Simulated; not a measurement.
# The cost of calculations on C2H9BO3Si2

C2H9BO3Si2 has 17 atoms, and is taken here as neutral and with spin multiplicity 3, which need not be its ground state. A run at the CCSD(T)/def2-SVP level (165 basis functions) needed 3.7 min, on 4 threads of an Arm Neoverse V2.

Neighbour distances include: Si–O 1.68 Å, C–O 1.41 Å, B–O 1.36 to 1.37 Å, C–C 1.48 Å. Single points, computed with an electronic-structure code. Settings: unrestricted. Each one ran with 4 threads of an Arm Neoverse V2.
- MP2 (def2-TZVPP, 396 functions; 16 frozen orbitals): 21 s; energy −909.75935 hartree, correlation energy −1.32393 hartree
- CCSD(T) (def2-SVP, 165 functions; 16 frozen orbitals): 3.7 min; energy −908.99050 hartree, correlation energy −1.15814 hartree

No cost ratio is given, since the runs differ in settings.

The CCSD(T)/def2-SVP run was launched with `dft run input.yaml --threads 4 --pin off --max-ram 7830MiB --events-out events.jsonl --progress --plain --runs-dir runs`.

Times are wall-clock times, each measured once on a host shared with other jobs, which makes it rough. The times of the program are those of a development build of December 2026. Unless noted, its times include a search for a lower state from other starts. Results belong to these settings; their convergence is not shown here.
